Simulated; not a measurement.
# How long does CCSD(T) take for CH7FGe2?

CH7FGe2 (SMILES [CH3][GeH]([F])[GeH3]) has 11 atoms, and is taken here as neutral and with spin multiplicity 1. A run at the CCSD(T)/def2-TZVPP level (256 basis functions) finished in 4.4 s, on one NVIDIA H100 GPU and 2 threads of an AMD EPYC 7R13 (Zen 3). Every run below took under a minute.

Neighbour distances include: Ge–Ge 2.43 Å, Ge–F 1.76 Å, Ge–C 1.94 Å, Ge–H 1.53 to 1.54 Å. Single points, run with an electronic-structure code.

| Method | Basis | Energy (hartree) | Correlation energy (hartree) | HOMO–LUMO gap (eV) | Dipole (D) | Wall time | Hardware | Notes |
| --- | --- | --- | --- | --- | --- | --- | --- | --- |
| PBE-D4 | def2-TZVPP (256 functions) | −4295.48798 | – | 5.92 | 2.20 | 3.8 s | 2 threads, AMD EPYC 7R13 (Zen 3) | also forces |
| r²SCAN-D4 | def2-TZVPP (256 functions) | −4296.19204 | – | 6.47 | 2.28 | 8.0 s | 2 threads, AMD EPYC 7R13 (Zen 3) | also forces |
| B3LYP-D4 | def2-TZVPP (256 functions) | −4296.38927 | – | 7.51 | 2.32 | 8.5 s | 2 threads, AMD EPYC 7R13 (Zen 3) | also forces |
| PBE0-D4 | def2-TZVPP (256 functions) | −4295.60863 | – | 7.93 | – | 6.0 s | 2 threads, AMD EPYC 7R13 (Zen 3) |  |
| ωB97M-V | def2-TZVPP (256 functions) | −4295.97691 | – | 11.81 | 2.31 | 19 s | 2 threads, AMD EPYC 7R13 (Zen 3) | also forces |
| B2PLYP | def2-TZVPP (256 functions) | −4295.44160 | – | – | – | 9.5 s | 2 threads, AMD EPYC 7R13 (Zen 3) | 20 frozen orbitals |
| MP2 | def2-QZVPP (502 functions) | −4293.83264 | −1.51563 | – | – | 4.1 s | 1 × NVIDIA H100 + 2 threads, AMD EPYC 7R13 (Zen 3) | 20 frozen orbitals |
| CCSD(T) | def2-TZVPP (256 functions) | −4293.24220 | −1.01645 | – | – | 4.4 s | 1 × NVIDIA H100 + 2 threads, AMD EPYC 7R13 (Zen 3) | 20 frozen orbitals |

At the same numerical settings on the same kind of machine, r²SCAN-D4/def2-TZVPP took about 2.1 times as long as PBE-D4/def2-TZVPP, and ωB97M-V/def2-TZVPP about 4.9 times. No ratio to PBE-D4/def2-TZVPP is drawn for some of the others, since the runs differ in hardware or settings.

Neighbour distances at the start include: Ge–Ge 2.44 Å, Ge–F 1.77 Å, Ge–C 1.96 Å, Ge–H 1.55 to 1.56 Å. Geometry optimisation, computed with an electronic-structure code. Settings: def2-TZVP (200 functions). PBE0-D4 took 6.5 s on one NVIDIA H100 GPU and 2 threads of an AMD EPYC 7R13 (Zen 3). Result: energy −4295.60664 hartree, dipole 2.33 D.

The CCSD(T)/def2-TZVPP run was launched with `dft run in.yaml --threads 2 --pin off --events-out ev --progress --plain --max-ram 31744MiB --backend cuda --devices 0, --max-vram 18GiB`.

Each time is the wall time of a single run on a host shared with other jobs, which makes it rough. Other jobs may have used the GPU too. The program was a development build of December 2026, and later builds may differ in speed. Unless noted, its times include a search for a lower state from other starts. The results hold for the settings shown, and need not be converged.
